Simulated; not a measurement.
# The cost of calculations on CH3ClFGaO

CH3ClFGaO (SMILES O[CH2][Ga]([F])[Cl]) has 8 atoms, and is taken here as neutral and with spin multiplicity 1. A run at the CCSD(T)/def2-TZVPP level (225 basis functions) needed 3.5 min, on 4 threads of an Intel Xeon at 2.5 GHz. Every run below took under five minutes.

Neighbour distances include: Ga–Cl 2.14 Å, Ga–F 1.75 Å, Ga–C 1.98 Å, C–O 1.41 Å. Single points, run with an electronic-structure code. Each run used 4 threads of an Intel Xeon at 2.5 GHz.

| Method | Basis | Energy (hartree) | Correlation energy (hartree) | HOMO–LUMO gap (eV) | Dipole (D) | Wall time | Notes |
| --- | --- | --- | --- | --- | --- | --- | --- |
| BLYP-D4 | def2-TZVPP (225 functions) | −2600.27445 | – | 4.55 | – | 8.6 s |  |
| revPBE-D4 | def2-TZVPP (225 functions) | −2599.95168 | – | 4.65 | – | 7.5 s |  |
| B97M-V | def2-TZVPP (225 functions) | −2599.68168 | – | 5.05 | – | 20 s |  |
| r²SCAN-D4 | def2-TZVPP (225 functions) | −2600.09265 | – | 5.13 | 2.42 | 14 s | also forces |
| HSE06-D4 | def2-TZVPP (225 functions) | −2599.59208 | – | 6.05 | – | 10 s |  |
| PBE0-D4 | def2-TZVPP (225 functions) | −2599.60994 | – | 6.82 | – | 10 s |  |
| r²SCAN0-D4 | def2-TZVPP (225 functions) | −2600.03279 | – | 7.17 | – | 11 s |  |
| PBE-QIDH | def2-TZVPP (225 functions) | −2599.15878 | – | – | – | 12 s | 17 frozen orbitals |
| MP2 | def2-QZVPP (420 functions) | −2598.31932 | −1.39262 | – | – | 48 s | 17 frozen orbitals |
| RPA@PBE | def2-TZVPP (225 functions) | −2598.43779 | −1.65511 | – | – | 8.5 s | 17 frozen orbitals |
| CCSD(T) | def2-TZVPP (225 functions) | −2597.99554 | −1.13193 | – | – | 3.5 min | 17 frozen orbitals |

At the same numerical settings on the same kind of machine, PBE-QIDH/def2-TZVPP took about 0.59 times as long as B97M-V/def2-TZVPP, RPA@PBE/def2-TZVPP about 0.43 times and CCSD(T)/def2-TZVPP about 11 times. A ratio under one can come from fewer iterations or a quieter host. No ratio to B97M-V/def2-TZVPP is drawn for MP2/def2-QZVPP, since the runs differ in settings.

The CCSD(T)/def2-TZVPP run was launched with `dft run in.yaml --threads 4 --pin off --events-out ev --progress --plain --max-ram 10444MiB`.

Each time is the wall time of a single run on a shared host, where other jobs can slow it. The times of the program are those of a development build of December 2026. Unless noted, its times include a search for a lower state from other starts. The results hold for the settings shown, and need not be converged.
